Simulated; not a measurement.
# MgCd16Si16P32: results and run times by method

The system is a supercell of composition MgCd16Si16P32 with a charge of +1 per cell. A run at the HSE06 level (65 atoms, 1×1×1 shifted k mesh) finished in 40 s, on one NVIDIA GB200 GPU and 8 threads of an Arm Neoverse V2.

Cell: 65 atoms, edges of 11.289, 11.289 and 10.501 Å, angles of 90°, 20.59 Å³ per atom. Single point with forces, populations and analysis of states, computed with an electronic-structure code. Settings: plane waves to 420 eV with PAW; a 1×1×1 shifted k mesh; spin-polarised; symmetry off. HSE06 took 40 s on one NVIDIA GB200 GPU and 8 threads of an Arm Neoverse V2. Result: largest force 0.279 eV/Å.

At one k point in this cell, the results of HSE06 may be off.

Starting cell: 65 atoms, edges of 11.289, 11.289 and 10.501 Å, angles of 90°, 20.59 Å³ per atom. Its atoms' positions may differ from those above. Relaxation of the atoms, computed with an electronic-structure code. Further output: populations. Settings: plane waves to 420 eV with PAW; a 1×1×1 shifted k mesh; spin-polarised; symmetry off. PBEsol took 6.5 s on one NVIDIA GB200 GPU and 8 threads of an Arm Neoverse V2. Result: gap 0.09 eV, net moment 0.98 μB.

The HSE06 run was launched with `dft run in.yaml --threads 8 --pin off --max-ram 118750MiB --runs-dir r --events-out ev --progress --plain --backend cuda --devices 0, --max-vram 170GiB`.

Each time is the wall time of a single run on a host shared with other jobs, which makes it rough. Other jobs may have used the GPU too. The program was a development build of December 2026, and later builds may differ in speed. With spin, its times can include a search for a lower state. Gaps lie between the cell's highest filled and lowest empty level on the k mesh. The results hold for the settings shown, and need not be converged.
